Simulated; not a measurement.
How long does CCSD(T) take for B3F2?

B3F2 has 5 atoms, and is taken here with a charge of +1 and with spin multiplicity 1. A run at the CCSD(T)/def2-TZVPP level (155 basis functions) needed 17 s, on 4 threads of an Arm Neoverse V1, building on an earlier run.

Neighbour distances: B–F 1.29 Å, B–B 1.52 Å. Single points, computed with an electronic-structure code. Settings: no search from other starts. Hardware for each run: 4 threads of an Arm Neoverse V1.

Method     Basis                       Energy (hartree)  Correlation energy (hartree)  HOMO–LUMO gap (eV)  Wall time  Notes
PBE-D4     def2-TZVP (155 functions)   −273.68658        –                             –                   2.7 s      started from an earlier run
r²SCAN-D4  def2-TZVP (155 functions)   −273.85677        –                             0.11                17 s       started from an earlier run
PBE0-D4    def2-TZVP (155 functions)   −273.69106        –                             1.79                8.0 s      started from an earlier run
PBE-QIDH   def2-SVP (70 functions)     −273.27998        –                             –                   9.5 s      5 frozen orbitals; unrestricted; also forces
CCSD(T)    def2-TZVPP (155 functions)  −273.48497        −0.76238                      –                   17 s       5 frozen orbitals; started from an earlier run

No ratio to PBE-D4/def2-TZVP is drawn for the higher levels, because of different settings or a start from an earlier run. ⟨S²⟩ of the unrestricted determinant reaches 1.00, against 0.00 for a pure spin state.

The CCSD(T)/def2-TZVPP run was launched with:
    dft run in.yaml --threads 4 --pin off --events-out ev --progress --plain --max-ram 3916MiB

Each time is the wall time of a single run on a shared host, where other jobs can slow it. The program was a development build of December 2026, and later builds may differ in speed. Results belong to these settings; their convergence is not shown here.
